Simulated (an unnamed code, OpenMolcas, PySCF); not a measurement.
# What CCSD(T) cost for CH7NOSi

CH7NOSi (SMILES CO[SiH2]N) has 11 atoms, and is taken here as neutral and with spin multiplicity 1. A run at the CCSD(T)/cc-pVDZ level (95 basis functions) finished in 26 s in the unnamed code, on 1 thread of an Arm Neoverse V2.

Neighbour distances include: Si–O 1.65 Å, Si–N 1.70 Å, C–O 1.41 Å, Si–H 1.49 Å. Single points, computed with the unnamed code. Settings: cc-pVDZ (95 functions). Each one ran with 1 thread of an Arm Neoverse V2.

| Method | Energy (hartree) | Correlation energy (hartree) | HOMO–LUMO gap (eV) | Wall time | Notes |
| --- | --- | --- | --- | --- | --- |
| BLYP | −461.75048 | – | 6.45 | 6.9 s |  |
| revPBE | −461.70557 | – | 6.63 | 6.9 s |  |
| r²SCAN | −461.70747 | – | 7.50 | 13 s |  |
| HF | −460.24489 | – | 15.98 | 3.3 s |  |
| B3LYP | −461.85106 | – | 8.41 | 9.6 s |  |
| HSE06 | −461.49600 | – | 8.24 | 11 s |  |
| ωB97M-V | −461.73050 | – | 13.21 | 72 s |  |
| B2PLYP | −461.52924 | – | – | 13 s | 8 frozen orbitals |
| MP2 | −460.84591 | −0.60101 | – | 3.9 s | 8 frozen orbitals |
| RPA@PBE | −461.19231 | −0.98496 | – | 14 s | 8 frozen orbitals |
| CCSD(T) | −460.90851 | −0.66361 | – | 26 s | 8 frozen orbitals |

On like hardware and at like settings, B2PLYP took about 1.9 times as long as BLYP, MP2 about 0.57 times and RPA@PBE about 2.0 times. A ratio under one can come from fewer iterations or a quieter host. No ratio to BLYP is drawn for HSE06 or CCSD(T), because of different settings or possibly different loads on the hosts. MP2 gives 91 % of the correlation energy of CCSD(T).

The geometry is the same as above. Single points, computed with OpenMolcas 26.06. Settings: cc-pVDZ (95 functions). Hardware for each run: 1 thread of an AMD EPYC 7R43 (Zen 3).

| Method | Energy (hartree) | Correlation energy (hartree) | HOMO–LUMO gap (eV) | Dipole (D) | Notes |
| --- | --- | --- | --- | --- | --- |
| PBE | −461.46162 | – | 6.58 | 0.65 | also forces |
| r²SCAN | −461.70748 | – | 7.50 | 0.59 | also forces |
| HF | −460.24489 | – | 15.98 | 0.35 | also forces |
| PBE0 | −461.51132 | – | 9.03 | 0.52 | also forces |
| B2PLYP | −461.52924 | – | – | – | 8 frozen orbitals |
| MP2 | −460.84591 | −0.60101 | – | – | 8 frozen orbitals |
| CCSD(T) | −460.90851 | −0.66361 | – | – | 8 frozen orbitals |

MP2 gives 91 % of the correlation energy of CCSD(T).

The geometry is the same as above. Single points, computed with PySCF 2.14.0.

| Method | Basis | Energy (hartree) | Correlation energy (hartree) | HOMO–LUMO gap (eV) | Dipole (D) | Hardware | Notes |
| --- | --- | --- | --- | --- | --- | --- | --- |
| PBE | pcseg-2 (222 functions) | −461.57494 | – | 6.07 | 0.53 | 1 thread, Intel Xeon at 2.5 GHz (Skylake/Cascade Lake) | also forces |
| r²SCAN | def2-SVP (95 functions) | −461.48860 | – | 7.59 | 0.58 | 1 thread, Intel Xeon at 2.5 GHz (Skylake/Cascade Lake) | also forces |
| HF | def2-SVP (95 functions) | −460.02391 | – | 15.98 | 0.39 | 1 thread, Intel Xeon at 2.5 GHz (Skylake/Cascade Lake) | also forces |
| PBE0 | def2-SVP (95 functions) | −461.29452 | – | 9.08 | 0.50 | 1 thread, Intel Xeon at 2.5 GHz (Skylake/Cascade Lake) | also forces |
| B2PLYP | 6-311G** (122 functions) | −461.60323 | – | – | – | 1 thread, Intel Xeon at 2.5 GHz (Skylake/Cascade Lake) | 8 frozen orbitals |
| MP2 | def2-TZVP (172 functions) | −461.07169 | −0.73229 | – | – | 1 thread, Arm Neoverse V1 | 8 frozen orbitals |
| CCSD | cc-pVDZ (95 functions) | −460.89299 | −0.64809 | – | – | 1 thread, Intel Xeon at 2.5 GHz (Skylake/Cascade Lake) | 8 frozen orbitals |

With matching settings and hardware, PBE0/def2-SVP took about as long as r²SCAN/def2-SVP. No ratio to r²SCAN/def2-SVP is drawn for B2PLYP/6-311G**, MP2/def2-TZVP or CCSD/cc-pVDZ, since the runs differ in hardware or settings.

Neighbour distances at the start include: Si–O 1.62 Å, Si–N 1.72 Å, C–O 1.39 Å, Si–H 1.46 to 1.47 Å. Geometry optimisation, computed with the unnamed code. Settings: def2-TZVP (172 functions). PBE0-D4 took 35 s on one NVIDIA H100 GPU and 2 threads of an AMD EPYC 7R13 (Zen 3). Result: energy −461.61272 hartree, dipole 0.53 D.

The CCSD(T)/cc-pVDZ (unnamed code) run was launched with `dft run job.yaml --threads 1 --pin off --max-ram 3480MiB --events-out events.jsonl --progress --plain --runs-dir runs`.

Each time is the wall time of a single run on a host shared with other jobs, which makes it rough. Other jobs may have used the GPU too. The unnamed code was a development build of December 2026, and later builds may differ in speed. Unless noted, its times include a search for a lower state from other starts. Results belong to these settings; their convergence is not shown here.
